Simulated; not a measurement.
# The cost of calculations on CAuClO

CAuClO has 4 atoms, and is taken here as neutral and with spin multiplicity 1. A run at the CCSD(T)/def2-TZVPP level (160 basis functions) took 21 s, on 4 threads of an Intel Xeon Platinum 8581C (Emerald Rapids), building on an earlier run. Every run below took under a minute.

Neighbour distances: Au–Cl 2.23 Å, Au–C 1.88 Å, C–O 1.14 Å. Single points, computed with an electronic-structure code. Settings: no search from other starts; core potential; started from an earlier run. Hardware for each run: 4 threads of an Intel Xeon Platinum 8581C (Emerald Rapids).

| Method | Basis | Energy (hartree) | Correlation energy (hartree) | HOMO–LUMO gap (eV) | Wall time | Notes |
| --- | --- | --- | --- | --- | --- | --- |
| LDA | def2-TZVP (139 functions) | −706.85684 | – | 3.75 | 0.45 s |  |
| BLYP-D4 | def2-TZVP (139 functions) | −709.37995 | – | 3.74 | 0.65 s |  |
| r²SCAN-D4 | def2-TZVP (139 functions) | −709.37856 | – | 4.20 | 1.3 s |  |
| HF | def2-TZVP (139 functions) | −707.14806 | – | 11.98 | 0.55 s |  |
| PBE0-D4 | def2-TZVP (139 functions) | −709.12052 | – | 5.84 | 0.85 s |  |
| ωB97M-V | def2-TZVP (139 functions) | −709.26184 | – | 9.98 | 2.4 s |  |
| ωB97X-V | def2-TZVP (139 functions) | −709.25629 | – | 10.21 | 2.2 s |  |
| MP2 | def2-TZVP (139 functions) | −708.15995 | −1.01189 | – | 0.80 s | 7 frozen orbitals |
| RPA@PBE | def2-TZVP (139 functions) | −708.50935 | −1.42724 | – | 1.6 s | 7 frozen orbitals |
| CCSD(T) | def2-TZVPP (160 functions) | −708.36023 | −1.21061 | – | 21 s | 7 frozen orbitals |

No ratio to LDA/def2-TZVP is drawn for the higher levels, because of different settings or a start from an earlier run.

Neighbour distances at the start: Au–Cl 2.26 Å, Au–C 1.89 Å, C–O 1.15 Å. Geometry optimisations, computed with an electronic-structure code. Settings: core potential.

| Method | Basis | Energy (hartree) | Dipole (D) | Wall time | Hardware | Notes |
| --- | --- | --- | --- | --- | --- | --- |
| LDA | def2-SVP (78 functions) | −706.54767 | 2.84 | 3.2 s | 2 threads, Intel Xeon Platinum 8488C (Sapphire Rapids) |  |
| r²SCAN-D4 | def2-TZVPP (160 functions) | −709.38039 | 3.42 | 24 s | 4 threads, Intel Xeon at 2.5 GHz (Skylake/Cascade Lake) |  |
| B3LYP-D4 | def2-TZVPP (160 functions) | −709.46990 | 3.91 | 18 s | 4 threads, Intel Xeon at 2.5 GHz (Skylake/Cascade Lake) |  |
| B2PLYP | def2-TZVPP (160 functions) | −709.06112 | – | 25 s | 4 threads, AMD EPYC 9R14 (Zen 4) | 7 frozen orbitals |

No ratio to LDA/def2-SVP is drawn for r²SCAN-D4/def2-TZVPP, B3LYP-D4/def2-TZVPP or B2PLYP/def2-TZVPP, since the runs differ in hardware and settings.

The CCSD(T)/def2-TZVPP run was launched with `dft run in.yaml --threads 4 --pin off --events-out ev --progress --plain --max-ram 3916MiB`.

Times are wall-clock times, each measured once on a host shared with other jobs, which makes it rough. The times of the program are those of a development build of December 2026. Unless noted, its times include a search for a lower state from other starts. The results hold for the settings shown, and need not be converged.
